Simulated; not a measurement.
# GePH3: results and run times by method

GePH3 has 5 atoms, and is taken here with a charge of +1 and with spin multiplicity 4, which need not be its ground state. A run at the CCSDT(Q)/cc-pVDZ level (60 basis functions) needed 34 s, on 1 thread of an Arm Neoverse V1. Every run below took under a minute.

Neighbour distances: Ge–P 2.32 Å, Ge–H 1.55 Å, P–H 1.42 Å. Single points, run with an electronic-structure code. Settings: cc-pVDZ (60 functions). Each one ran with 1 thread of an Arm Neoverse V1.

| Method | Energy (hartree) | Correlation energy (hartree) | Wall time | Notes |
| --- | --- | --- | --- | --- |
| BLYP | −2419.73602 | – | 4.5 s | unrestricted |
| PBE | −2419.20611 | – | 4.6 s | unrestricted |
| r²SCAN | −2419.64846 | – | 12 s | unrestricted; also forces |
| HF | −2417.44413 | – | 1.1 s | unrestricted |
| B3LYP | −2419.75011 | – | 2.9 s | unrestricted |
| CAM-B3LYP | −2419.80328 | – | 3.5 s | unrestricted |
| PBE0 | −2419.29336 | – | 3.5 s | unrestricted; also forces |
| B2PLYP | −2419.12951 | – | 3.0 s | 19 frozen orbitals; unrestricted |
| MP2 | −2417.59696 | −0.15803 | 1.4 s | 19 frozen orbitals; restricted open-shell |
| RPA@PBE | −2417.74851 | −0.34007 | 6.5 s | 19 frozen orbitals; unrestricted |
| SC-NEVPT2(3,5) | −2417.59572 | – | 6.0 s | frozen core; restricted open-shell |
| CCSD(T) | −2435.48786 | −0.19950 | 4.2 s | 19 frozen orbitals; unrestricted; scalar-relativistic |
| CCSDT(Q) | −2417.64467 | −0.20053 | 34 s | 19 frozen orbitals; unrestricted |

No ratio to PBE is drawn for the higher levels, because of different settings or searches for a lower state.

The CCSDT(Q) run was launched with `dft run in.yaml --threads 1 --pin off --events-out ev --progress --plain --max-ram 2393MiB`.

Each time is the wall time of a single run on a host shared with other jobs, which makes it rough. The times of the program are those of a development build of December 2026. Unless noted, its times include a search for a lower state from other starts. The results hold for the settings shown, and need not be converged.
